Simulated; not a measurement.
Timings for SnH2SO: PBE, CCSD(T) and more

SnH2SO has 5 atoms, and is taken here with a charge of +1 and with spin multiplicity 2. A run at the CCSD(T)/def2-TZVPP level (151 basis functions) finished in 90 s, on 4 threads of an Arm Neoverse V1.

Neighbour distances: Sn–S 2.45 Å, Sn–O 1.98 Å, S–H 1.34 Å, O–H 0.96 Å. Single points, computed with an electronic-structure code. Settings: unrestricted; core potential. Each one ran with 4 threads of an Arm Neoverse V1.

Method     Basis                       Energy (hartree)  Correlation energy (hartree)  Wall time  Notes
PBE-D4     def2-TZVPP (151 functions)  −688.44914        –                             7.5 s
r²SCAN-D4  def2-TZVPP (151 functions)  −688.70749        –                             23 s
B3LYP-D4   def2-TZVPP (151 functions)  −688.78828        –                             15 s
PBE0-D4    def2-TZVPP (151 functions)  −688.47706        –                             7.5 s
ωB97M-V    def2-TZVPP (151 functions)  −688.59206        –                             26 s
B2PLYP     def2-TZVPP (151 functions)  −688.30698        –                             10 s       10 frozen orbitals
MP2        def2-QZVPP (269 functions)  −687.66081        −0.93837                      45 s       10 frozen orbitals
CCSD(T)    def2-TZVPP (151 functions)  −687.44136        −0.73647                      90 s       10 frozen orbitals

No ratio to PBE-D4/def2-TZVPP is drawn for the higher levels, because of different settings or searches for a lower state.

The CCSD(T)/def2-TZVPP run was launched with:
    dft run in.yaml --threads 4 --pin off --events-out ev --progress --plain --max-ram 10444MiB

Times are wall-clock times, each measured once on a shared host, where other jobs can slow it. The program was a development build of December 2026, and later builds may differ in speed. Unless noted, its times include a search for a lower state from other starts. The results hold for the settings shown, and need not be converged.
